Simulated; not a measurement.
Timings for YOBr: PBE, HSE06 and more

The system is a crystal of composition YOBr. A run at the HSE06 level (6 atoms, 4×4×2 k mesh) needed 32 s, on 4 threads of an Arm Neoverse N1. Every run below took under a minute.

Cell: 6 atoms, space group P4/nmm, edges of 3.833, 3.833 and 8.206 Å, angles of 90°, 20.09 Å³ per atom. Single points with forces and stress, computed with an electronic-structure code. Settings: no spin polarisation.

Method  Basis        k mesh  Gap (eV)  Pressure (GPa)  Largest force (eV/Å)  Wall time  Hardware                    Notes
PBE     PAW, 420 eV  4×4×2   4.39      2.4             0.079                 1.8 s      4 threads, Arm Neoverse N1
r²SCAN  PAW, 500 eV  6×6×4   4.96      1.1             0.003                 5.4 s      4 threads, Arm Neoverse V1  also bands on a path
HSE06   PAW, 420 eV  4×4×2   5.63      0.5             0.242                 32 s       4 threads, Arm Neoverse N1
PBE0    PAW, 420 eV  4×4×2   6.36      0.5             0.229                 39 s       4 threads, Arm Neoverse V1  also bands on a path and fields on a grid

On like hardware and at like settings, HSE06 took about 18 times as long as PBE. No ratio to PBE is drawn for r²SCAN or PBE0, since the runs differ in hardware and settings. From PBE to HSE06 the gap goes from 4.39 to 5.63 eV.

Starting cell: 6 atoms, space group P4/nmm, edges of 3.832, 3.832 and 8.207 Å, angles of 90°, 20.08 Å³ per atom. Relaxations of cell and atoms, computed with an electronic-structure code. Settings: a 6×6×4 k mesh; no spin polarisation. Hardware for each run: 4 threads of an Arm Neoverse V1.

Method        Basis        Relaxed volume (Å³/atom)  Gap (eV)  Wall time
PBE-D4        PAW, 420 eV  20.27                     4.43      9.3 s
r²SCAN+rVV10  PAW, 500 eV  20.09                     4.89      22 s

No ratio is drawn from the two times, since the runs differ in settings.

The HSE06 run was launched with:
    dft run input.yaml --threads 4 --pin off --max-ram 4608MiB --backend cpu --events-out ev --progress --plain --runs-dir out

Each time is the wall time of a single run on a shared host, where other jobs can slow it. The program was a development build of December 2026, and later builds may differ in speed. Gaps are read on the k mesh, which can miss the band edges. Results belong to these settings; their convergence is not shown here.
